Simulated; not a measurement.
# What PBE and r²SCAN cost for HfTl2Br6

The system is a crystal of composition HfTl2Br6. A run at the r²SCAN level (9 atoms, 4×4×4 k mesh) finished in 9.2 s, on 2 threads of an Arm Neoverse V2. Every run below took under ten seconds.

Cell: 9 atoms, space group Fm-3m, edges of 7.470 Å, angles of 60°, 32.75 Å³ per atom. Single points with forces and stress, computed with an electronic-structure code. Settings: a 4×4×4 k mesh; no spin polarisation. Hardware for each run: 2 threads of an Arm Neoverse V2.
- PBE (plane waves to 420 eV with PAW; also bands on a path): 5.3 s; gap 2.99 eV, pressure 1.0 GPa, largest force 0.093 eV/Å
- r²SCAN (plane waves to 500 eV with PAW): 9.2 s; gap 3.40 eV, pressure 0.0 GPa, largest force 0.002 eV/Å

No ratio is drawn from the two times, since the runs differ in settings.

The r²SCAN run was launched with `dft run input.yaml --threads 2 --pin off --max-ram 3686MiB --backend cpu --events-out ev --progress --plain --runs-dir out`.

Times are wall-clock times, each measured once on a host shared with other jobs, which makes it rough. The times of the program are those of a development build of December 2026. Gaps are read on the k mesh, which can miss the band edges. The results hold for the settings shown, and need not be converged.
